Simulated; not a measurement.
# C3H7LiO at 2 levels of theory: results, times and hardware

C3H7LiO has 12 atoms, and is taken here as neutral and with spin multiplicity 1. A run at the r²SCAN-D4/def2-SVP level (100 basis functions) took 1.1 s, on 2 threads of an Intel Xeon Platinum 8488C (Sapphire Rapids). Every run below took under ten seconds.

Neighbour distances include: C–O 1.37 Å, C–C 1.32 to 1.49 Å, Li–O 2.04 Å, Li–C 2.23 to 2.34 Å. Single points, run with an electronic-structure code. Hardware for each run: 2 threads of an Intel Xeon Platinum 8488C (Sapphire Rapids).

| Method | Basis | Energy (hartree) | Wall time | Notes |
| --- | --- | --- | --- | --- |
| r²SCAN-D4 | def2-SVP (100 functions) | −200.94197 | 1.1 s | no search from other starts |
| HF | STO-3G (32 functions) | −197.42380 | 0.14 s |  |

No ratio is drawn from the two times, since the runs differ in settings.

The r²SCAN-D4/def2-SVP run was launched with `dft run input.yaml --threads 2 --pin off --max-ram 4350MiB --events-out events.jsonl --progress --plain --runs-dir runs`.

Each time is the wall time of a single run on a host shared with other jobs, which makes it rough. The times of the program are those of a development build of December 2026. Unless noted, its times include a search for a lower state from other starts. Results belong to these settings; their convergence is not shown here.
